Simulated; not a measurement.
# Mo5Si2 at 7 levels of theory: results, times and hardware

Mo5Si2 has 7 atoms, and is taken here with a charge of −1 and with spin multiplicity 2. A run at the RPA@PBE/def2-TZVPD level (286 basis functions) took 50 s, on 4 threads of an Arm Neoverse V2, building on an earlier run. Every run below took under five minutes.

Neighbour distances: Mo–Mo 2.24 to 3.68 Å, Mo–Si 2.43 to 2.72 Å. Single points, computed with an electronic-structure code. Settings: unrestricted; no search from other starts. Each run used 4 threads of an Arm Neoverse V2.

| Method | Basis | Energy (hartree) | Correlation energy (hartree) | Wall time | Notes |
| --- | --- | --- | --- | --- | --- |
| PBE-D4 | def2-TZVPD (286 functions) | −920.06565 | – | 28 s | core potential; started from an earlier run; also forces |
| B97M-V | def2-TZVPD (286 functions) | −919.95209 | – | 2.4 min | core potential; started from an earlier run |
| r²SCAN-D4 | def2-TZVPD (286 functions) | −920.24881 | – | 3.1 min | core potential; started from an earlier run |
| HF | STO-3G (153 functions) | −20250.72702 | – | 97 s |  |
| PBE0-D4 | def2-TZVPD (286 functions) | −919.78153 | – | 68 s | core potential; started from an earlier run |
| MP2 | def2-TZVPD (286 functions) | −917.65713 | −2.31935 | 56 s | 10 frozen orbitals; core potential; started from an earlier run |
| RPA@PBE | def2-TZVPD (286 functions) | −918.64341 | −3.72738 | 50 s | 10 frozen orbitals; core potential; started from an earlier run |

No ratio to PBE-D4/def2-TZVPD is drawn for the higher levels, since the runs differ in settings. The highest filled level lies above zero in at least one run, where the extra charge is then held only by the finite basis. ⟨S²⟩ of the unrestricted determinant reaches 9.94, against 0.75 for a pure spin state.

The RPA@PBE/def2-TZVPD run was launched with `dft run in.yaml --threads 4 --pin off --events-out ev --progress --plain --max-ram 4787MiB`.

Each time is the wall time of a single run on a shared host, where other jobs can slow it. The times of the program are those of a development build of December 2026. Results belong to these settings; their convergence is not shown here.
